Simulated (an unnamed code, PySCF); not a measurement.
C4H8O2SSi at 3 levels of theory: results, times and hardware

C4H8O2SSi (SMILES C=C(OC(C)=O)S[SiH3]) has 16 atoms, and is taken here as neutral and with spin multiplicity 1.

Neighbour distances include: Si–S 2.18 Å, C–S 1.76 Å, C–O 1.21 to 1.39 Å, C–C 1.32 to 1.50 Å. Single points, computed with the unnamed code. Each one ran with 4 threads of an Arm Neoverse V1.

Method     Basis                     Energy (hartree)  Wall time  Notes
r²SCAN-D4  def2-SVP (160 functions)  −994.70649        2.5 s      no search from other starts
HF         STO-3G (56 functions)     −980.71689        0.28 s

No ratio is drawn from the two times, since the runs differ in settings.

Another geometry was used too. Neighbour distances include: Si–S 2.16 Å, C–S 1.76 Å, C–O 1.20 to 1.39 Å, C–C 1.32 to 1.51 Å. NMR calculation, computed with PySCF 2.14.0 (with in-house routines). Settings: pcSseg-1 (190 functions); density fitting; continuum solvent, dichloromethane; PBE0. Result: mean C shielding 71.9 ppm, mean H shielding 27.59 ppm, HOMO–LUMO gap 6.12 eV.

The r²SCAN-D4/def2-SVP run was launched with:
    dft run input.yaml --threads 4 --pin off --max-ram 7830MiB --events-out events.jsonl --progress --plain --runs-dir runs

Times are wall-clock times, each measured once on a shared host, where other jobs can slow it. The times of the unnamed code are those of a development build of December 2026. Unless noted, its times include a search for a lower state from other starts. Results belong to these settings; their convergence is not shown here.
